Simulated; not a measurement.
# C2H11NSSi: results and run times by method

C2H11NSSi has 16 atoms, and is taken here as neutral and with spin multiplicity 1. A run at the CCSD(T)/def2-TZVPP level (331 basis functions) finished in 6.8 min, on 8 threads of an Intel Xeon at 2.5 GHz.

Neighbour distances include: Si–N 1.84 Å, C–N 1.46 Å, S–H 1.34 Å, Si–H 1.47 to 1.50 Å. No bond of normal length joins C2H10NSi and HS, which come within 1.83 Å. The geometry comes from a search for a transition state. Single points, computed with an electronic-structure code. Each run used 8 threads of an Intel Xeon at 2.5 GHz.

| Method | Basis | Energy (hartree) | Correlation energy (hartree) | HOMO–LUMO gap (eV) | Wall time | Notes |
| --- | --- | --- | --- | --- | --- | --- |
| LDA | def2-TZVPP (331 functions) | −821.53546 | – | – | 3.0 s |  |
| PBE-D4 | def2-TZVPP (331 functions) | −824.81741 | – | – | 4.0 s |  |
| B97M-V | def2-TZVPP (331 functions) | −825.13072 | – | – | 15 s |  |
| r²SCAN-D4 | def2-TZVPP (331 functions) | −825.18366 | – | – | 7.5 s |  |
| HF | STO-3G (44 functions) | −813.62365 | – | – | 1.5 s |  |
| B3LYP-D4 | def2-TZVPP (331 functions) | −825.39076 | – | – | 8.0 s |  |
| PBE0-D4 | def2-TZVPP (331 functions) | −824.89990 | – | 5.53 | 10 s |  |
| ωB97M-V | def2-TZVPP (331 functions) | −825.18522 | – | – | 19 s |  |
| PBE-QIDH | def2-TZVPP (331 functions) | −824.70279 | – | – | 21 s | 13 frozen orbitals |
| MP2 | def2-QZVPP (641 functions) | −824.09637 | −0.97792 | – | 80 s | 13 frozen orbitals |
| RPA@PBE | def2-TZVPP (331 functions) | −824.60448 | −1.57921 | – | 21 s | 13 frozen orbitals |
| CCSD(T) | def2-TZVPP (331 functions) | −824.11279 | −1.02198 | – | 6.8 min | 13 frozen orbitals |

At the same numerical settings on the same kind of machine, ωB97M-V/def2-TZVPP took about 4.6 times as long as PBE-D4/def2-TZVPP, PBE-QIDH/def2-TZVPP about 5.2 times and CCSD(T)/def2-TZVPP about 100 times. No ratio to PBE-D4/def2-TZVPP is drawn for MP2/def2-QZVPP or RPA@PBE/def2-TZVPP, because of different settings or possibly different loads on the hosts.

The CCSD(T)/def2-TZVPP run was launched with `dft run in.yaml --threads 8 --pin off --events-out ev --progress --plain --max-ram 19148MiB`.

Each time is the wall time of a single run on a host shared with other jobs, which makes it rough. The times of the program are those of a development build of December 2026. Unless noted, its times include a search for a lower state from other starts. Results belong to these settings; their convergence is not shown here.
